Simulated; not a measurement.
# What PBE and CCSD(T) cost for Si3N3H12O

Si3N3H12O has 19 atoms, and is taken here as neutral and with spin multiplicity 2. A run at the CCSD(T)/def2-TZVPP level (418 basis functions) finished in 2.0 min, on one NVIDIA H100 GPU and 4 threads of an AMD EPYC 7R13 (Zen 3). Every run below took under five minutes.

Neighbour distances include: Si–O 1.68 Å, Si–N 1.73 to 2.13 Å, Si–H 1.49 Å, O–H 0.96 Å. The geometry comes from a search for a transition state. Single points, run with an electronic-structure code. Settings: unrestricted.

| Method | Basis | Energy (hartree) | Correlation energy (hartree) | Wall time | Hardware | Notes |
| --- | --- | --- | --- | --- | --- | --- |
| LDA | def2-TZVPP (418 functions) | −1109.96106 | – | 5.5 s | 1 × NVIDIA H100 + 4 threads, AMD EPYC 7R13 (Zen 3) |  |
| PBE-D4 | def2-TZVPP (418 functions) | −1114.65659 | – | 6.0 s | 1 × NVIDIA H100 + 4 threads, AMD EPYC 7R13 (Zen 3) |  |
| B97M-V | def2-TZVPP (418 functions) | −1115.10394 | – | 8.5 s | 1 × NVIDIA H100 + 4 threads, AMD EPYC 7R13 (Zen 3) |  |
| r²SCAN-D4 | def2-TZVPP (418 functions) | −1115.18254 | – | 6.5 s | 1 × NVIDIA H100 + 4 threads, AMD EPYC 7R13 (Zen 3) |  |
| HF | STO-3G (59 functions) | −1098.82062 | – | 0.55 s | 4 threads, AMD EPYC 7R13 (Zen 3) |  |
| B3LYP-D4 | def2-TZVPP (418 functions) | −1115.48149 | – | 6.5 s | 1 × NVIDIA H100 + 4 threads, AMD EPYC 7R13 (Zen 3) |  |
| PBE0-D4 | def2-TZVPP (418 functions) | −1114.75256 | – | 6.0 s | 1 × NVIDIA H100 + 4 threads, AMD EPYC 7R13 (Zen 3) |  |
| ωB97M-V | def2-TZVPP (418 functions) | −1115.21241 | – | 5.5 s | 1 × NVIDIA H100 + 4 threads, AMD EPYC 7R13 (Zen 3) |  |
| PBE-QIDH | def2-TZVPP (418 functions) | −1114.45403 | – | 5.5 s | 1 × NVIDIA H100 + 4 threads, AMD EPYC 7R13 (Zen 3) | 19 frozen orbitals |
| MP2 | def2-QZVPP (798 functions) | −1113.60986 | −1.37633 | 16 s | 1 × NVIDIA H100 + 4 threads, AMD EPYC 7R13 (Zen 3) | 19 frozen orbitals |
| RPA@PBE | def2-TZVPP (418 functions) | −1114.23506 | −2.14490 | 6.5 s | 1 × NVIDIA H100 + 4 threads, AMD EPYC 7R13 (Zen 3) | 19 frozen orbitals |
| CCSD(T) | def2-TZVPP (418 functions) | −1113.59278 | −1.39888 | 2.0 min | 1 × NVIDIA H100 + 4 threads, AMD EPYC 7R13 (Zen 3) | 19 frozen orbitals |

No ratio to PBE-D4/def2-TZVPP is drawn for the higher levels, because of different settings or searches for a lower state.

The CCSD(T)/def2-TZVPP run was launched with `dft run in.yaml --threads 4 --pin off --events-out ev --progress --plain --max-ram 66560MiB --backend cuda --devices 0, --max-vram 37GiB`.

Times are wall-clock times, each measured once on a host shared with other jobs, which makes it rough. Other jobs may have used the GPU too. The program was a development build of December 2026, and later builds may differ in speed. Unless noted, its times include a search for a lower state from other starts. The results hold for the settings shown, and need not be converged.
